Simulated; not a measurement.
# Timings for CH2ClFSi: r²SCAN and PBE0

CH2ClFSi (SMILES C=[Si](F)Cl) has 6 atoms, and is taken here as neutral and with spin multiplicity 3, which need not be its ground state. A run at the PBE0/def2-TZVPD level (184 basis functions) needed 31 s, on 1 thread of an Arm Neoverse V2.

Neighbour distances: Si–Cl 2.02 Å, Si–F 1.61 Å, Si–C 1.68 Å, C–H 1.09 Å. Single point, computed with an electronic-structure code. Settings: def2-TZVPD (184 functions); unrestricted. PBE0 took 31 s on 1 thread of an Arm Neoverse V2. Result: energy −888.44229 hartree.

Another geometry was used too. Neighbour distances: Si–Cl 1.99 Å, Si–F 1.61 Å, Si–C 1.74 Å, C–H 1.07 Å. Single point, run with an electronic-structure code. Settings: def2-SVP (74 functions); unrestricted; no search from other starts. r²SCAN-D4 took 3.9 s on 1 thread of an Arm Neoverse V2. Result: energy −888.30610 hartree.

The PBE0/def2-TZVPD run was launched with `dft run input.yaml --threads 1 --pin off --max-ram 2610MiB --events-out events.jsonl --progress --plain --runs-dir runs`.

Each time is the wall time of a single run on a shared host, where other jobs can slow it. The program was a development build of December 2026, and later builds may differ in speed. Unless noted, its times include a search for a lower state from other starts. The results hold for the settings shown, and need not be converged.
